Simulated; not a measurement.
What revPBE and LC-ωPBE cost for CH3F4NbO

CH3F4NbO has 10 atoms, and is taken here with a charge of +1 and with spin multiplicity 2. A run at the LC-ωPBE/def2-TZVPD level (304 basis functions) needed 4.0 min, on 4 threads of an Arm Neoverse V1.

Neighbour distances: Nb–F 1.85 to 1.88 Å, Nb–O 1.83 Å, C–O 1.41 Å, C–H 1.09 Å. Single point with forces, computed with an electronic-structure code. Settings: def2-TZVPD (304 functions); unrestricted; core potential. LC-ωPBE took 4.0 min on 4 threads of an Arm Neoverse V1. Result: energy −571.29776 hartree.

Another geometry was used too. Neighbour distances: Nb–F 1.75 to 2.08 Å, Nb–O 1.99 Å, C–O 1.41 Å, C–H 1.06 to 1.23 Å. The geometry need not be a minimum. Single point, run with an electronic-structure code. Settings: x2c-TZVPPall (307 functions); unrestricted. revPBE-D3(BJ)-ATM took 31 s on 4 threads of an Arm Neoverse V1. Result: energy −4334.22867 hartree.

The LC-ωPBE/def2-TZVPD run was launched with:
    dft run in.yaml --threads 4 --pin off --events-out ev --progress --plain --max-ram 11315MiB

Times are wall-clock times, each measured once on a host shared with other jobs, which makes it rough. The times of the program are those of a development build of December 2026. Unless noted, its times include a search for a lower state from other starts. The results hold for the settings shown, and need not be converged.
